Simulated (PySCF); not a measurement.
# What TPSSh and ωB97X cost for C11H13O

C11H13O (SMILES C#CC1(C2=CC2[O+]=C(C)C)CC1) has 25 atoms, and is taken here with a charge of +1 and with spin multiplicity 1. A run at the ωB97X-D3(BJ)/ma-def2-SVP level (281 basis functions) took 40 s in PySCF, on 1 thread of an Arm Neoverse V1. Every run below took under a minute.

Neighbour distances: C–O 1.25 to 1.56 Å, C–C 1.21 to 1.53 Å, C–H 1.08 to 1.11 Å. Single points, run with PySCF 2.14.0 (with in-house routines). Settings: density fitting. Hardware for each run: 1 thread of an Arm Neoverse V1.

| Method | Basis | Energy (hartree) | HOMO–LUMO gap (eV) | Wall time | Notes |
| --- | --- | --- | --- | --- | --- |
| TPSSh-D3(BJ) | cc-pVDZ (233 functions) | −501.96572 | 3.93 | 54 s | continuum solvent, benzonitrile |
| ωB97X-D3(BJ) | ma-def2-SVP (281 functions) | −501.66272 | 8.33 | 40 s |  |

No cost ratio is given, since the runs differ in settings.

Each time is the wall time of a single run on a shared host, where other jobs can slow it. Results belong to these settings; their convergence is not shown here.
